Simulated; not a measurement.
The cost of calculations on C5H6O2

C5H6O2 (SMILES O=CC1C=CCO1) has 13 atoms, and is taken here as neutral and with spin multiplicity 1. A run at the r²SCAN-D4/def2-SVP level (128 basis functions) needed 2.9 s, on 2 threads of an Intel Xeon at 2.7 GHz.

Neighbour distances: C–O 1.20 to 1.42 Å, C–C 1.32 to 1.52 Å, C–H 1.07 to 1.11 Å. Single points, computed with an electronic-structure code. Hardware for each run: 2 threads of an Intel Xeon at 2.7 GHz.

Method     Basis                     Energy (hartree)  Wall time  Notes
r²SCAN-D4  def2-SVP (128 functions)  −344.08655        2.9 s      no search from other starts
HF         STO-3G (41 functions)     −338.14425        0.33 s

No ratio is drawn from the two times, since the runs differ in settings.

The r²SCAN-D4/def2-SVP run was launched with:
    dft run input.yaml --threads 2 --pin off --max-ram 4350MiB --events-out events.jsonl --progress --plain --runs-dir runs

Times are wall-clock times, each measured once on a host shared with other jobs, which makes it rough. The program was a development build of December 2026, and later builds may differ in speed. Unless noted, its times include a search for a lower state from other starts. Results belong to these settings; their convergence is not shown here.
